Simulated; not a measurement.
What PBE and HSE06 cost for SrSi11N15

The system is a supercell of composition SrSi11N15. A run at the HSE06 level (27 atoms, 1×1×1 shifted k mesh) needed 23 s, on 8 threads of an Arm Neoverse V2, building on an earlier run.

Cell: 27 atoms, edges of 7.663, 7.663 and 5.852 Å, angles of 90°, 90° and 120°, 11.02 Å³ per atom. Single points with forces, run with an electronic-structure code. Settings: a 1×1×1 shifted k mesh; spin-polarised; total moment held. Each run used 8 threads of an Arm Neoverse V2.

Method  Basis                         Gap (eV)  Largest force (eV/Å)  Net moment (μB)  Wall time  Notes
PBE     PAW (an earlier set), 550 eV  1.42      0.023                 1.00             3.6 s
r²SCAN  PAW (an earlier set), 500 eV  2.23      0.394                 1.00             6.7 s
HSE06   PAW (an earlier set), 420 eV  2.76      0.451                 1.00             23 s       started from an earlier run; also populations, field gradients and analysis of states

No ratio to PBE is drawn for r²SCAN or HSE06, since the runs differ in settings.

The HSE06 run was launched with:
    dft run input.yaml --threads 8 --pin off --max-ram 19783MiB --backend cpu --events-out ev --progress --plain --runs-dir out

Times are wall-clock times, each measured once on a host shared with other jobs, which makes it rough. The times of the program are those of a development build of December 2026. With spin, its times can include a search for a lower state. Gaps lie between the cell's highest filled and lowest empty level on the k mesh. The 1×1×1 mesh is coarse, and a denser one would cost more. Results belong to these settings; their convergence is not shown here.
